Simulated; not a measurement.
# How long does RPA@PBE take for CrOF4?

CrOF4 has 6 atoms, and is taken here as neutral and with spin multiplicity 1. A run at the RPA@PBE/def2-TZVP level (200 basis functions) finished in 5.5 s, on 4 threads of an Arm Neoverse V1, building on an earlier run. Every run below took under a minute.

Neighbour distances: Cr–F 1.72 Å, Cr–O 1.52 Å. Single points, computed with an electronic-structure code. Settings: no search from other starts. Each one ran with 4 threads of an Arm Neoverse V1.

| Method | Basis | Energy (hartree) | Correlation energy (hartree) | HOMO–LUMO gap (eV) | Dipole (D) | Wall time | Notes |
| --- | --- | --- | --- | --- | --- | --- | --- |
| PBE | cc-pVDZ (113 functions) | −1518.58839 | – | – | 0.68 | 2.1 s | also forces |
| B97M-V | def2-TZVP (200 functions) | −1518.95345 | – | 2.56 | – | 7.5 s | started from an earlier run |
| r²SCAN-D4 | def2-TZVP (200 functions) | −1519.18165 | – | 2.48 | – | 4.2 s | started from an earlier run |
| HF | def2-TZVP (200 functions) | −1515.84945 | – | 14.42 | – | 6.0 s | started from an earlier run |
| BHLYP-D4 | def2-TZVP (200 functions) | −1518.99125 | – | 7.75 | – | 4.2 s | started from an earlier run |
| LC-ωPBE | def2-TZVP (200 functions) | −1518.85746 | – | 9.89 | – | 2.9 s | started from an earlier run |
| PBE0-D4 | def2-TZVP (200 functions) | −1518.64543 | – | 4.82 | – | 3.4 s | started from an earlier run |
| PBE-QIDH | def2-TZVP (200 functions) | −1518.46317 | – | – | – | 6.5 s | 10 frozen orbitals; started from an earlier run |
| MP2 | def2-TZVP (200 functions) | −1517.95570 | −2.10624 | – | – | 13 s | 10 frozen orbitals; started from an earlier run |
| RPA@PBE | def2-TZVP (200 functions) | −1518.50443 | −2.81673 | – | – | 5.5 s | 10 frozen orbitals; started from an earlier run |

No ratio to PBE/cc-pVDZ is drawn for the higher levels, since the runs differ in settings.

The RPA@PBE/def2-TZVP run was launched with `dft run in.yaml --threads 4 --pin off --events-out ev --progress --plain --max-ram 3916MiB`.

Times are wall-clock times, each measured once on a host shared with other jobs, which makes it rough. The times of the program are those of a development build of December 2026. Results belong to these settings; their convergence is not shown here.
